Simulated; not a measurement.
# The cost of calculations on BaC6

The system is a crystal of composition BaC6. A relaxation of cell and atoms at the r²SCAN level (14 atoms, 9×9×4 k mesh) needed 1.9 min, on 1 thread of an AMD EPYC 7R43 (Zen 3). Every run below took under ten minutes.

Starting cell: 14 atoms, space group P6_3/mmc, edges of 4.316, 4.316 and 10.684 Å, angles of 90°, 90° and 120°, 12.31 Å³ per atom. Relaxations of cell and atoms, computed with an electronic-structure code. Settings: no spin polarisation.
- PBE (plane waves to 420 eV with PAW; 12×12×4 mesh): 6.4 min on 1 thread of an Intel Xeon at 2.5 GHz (Skylake/Cascade Lake); relaxed volume 12.39 Å³/atom, no gap
- PBEsol (plane waves to 420 eV with PAW; 9×9×4 mesh): 3.2 min on 1 thread of an Arm Neoverse V1; relaxed volume 12.03 Å³/atom, no gap
- r²SCAN (plane waves to 500 eV with PAW; 9×9×4 mesh): 1.9 min on 1 thread of an AMD EPYC 7R43 (Zen 3); relaxed volume 12.24 Å³/atom, no gap

No ratio to PBE is drawn for r²SCAN, since the runs differ in hardware and settings.

The r²SCAN run was launched with `dft run input.yaml --threads 1 --pin off --max-ram 2560MiB --backend cpu --events-out ev --progress --plain --runs-dir out`.

Times are wall-clock times, each measured once on a shared host, where other jobs can slow it. The program was a development build of December 2026, and later builds may differ in speed. The results hold for the settings shown, and need not be converged.
